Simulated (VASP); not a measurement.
# What PBE and r²SCAN cost for LiNi3

The system is a crystal of composition LiNi3. A run at the r²SCAN level (4 atoms, 10×10×10 k mesh) needed 5.7 min in VASP, with 1 MPI rank on an AMD EPYC 7R13 (Zen 3). Every run below took under ten minutes.

Starting cell: 4 atoms, space group Pm-3m, edges of 3.463 Å, angles of 90°, 10.38 Å³ per atom. Relaxation of cell and atoms, run with VASP 6.6.1. Further output: populations. Settings: plane waves to 750 eV with PAW (Li_sv, Ni); a 6×6×6 k mesh; spin-polarised. PBE took 74 s with 1 MPI rank on an Intel Xeon Platinum 8559C (Emerald Rapids). Result: relaxed volume 10.90 Å³/atom, no gap, net moment 1.25 μB.

Another cell: 4 atoms, space group Pm-3m, edges of 3.470 Å, angles of 90°, 10.45 Å³ per atom. Single point, computed with VASP 6.6.1. Settings: plane waves to 830 eV with PAW (Li_sv, Ni); a 10×10×10 k mesh; no spin polarisation. r²SCAN took 5.7 min with 1 MPI rank on an AMD EPYC 7R13 (Zen 3). Result: no gap, pressure −0.5 GPa.

The time of r²SCAN includes a first step with PBE, which took 72 s. A busy host probably lengthened the run of r²SCAN.

Each step of the r²SCAN run was launched with `mpirun -np 1 vasp_std > vasp.out`.

Times are wall-clock times, each measured once on a shared host, where other jobs can slow it. Results belong to these settings; their convergence is not shown here.
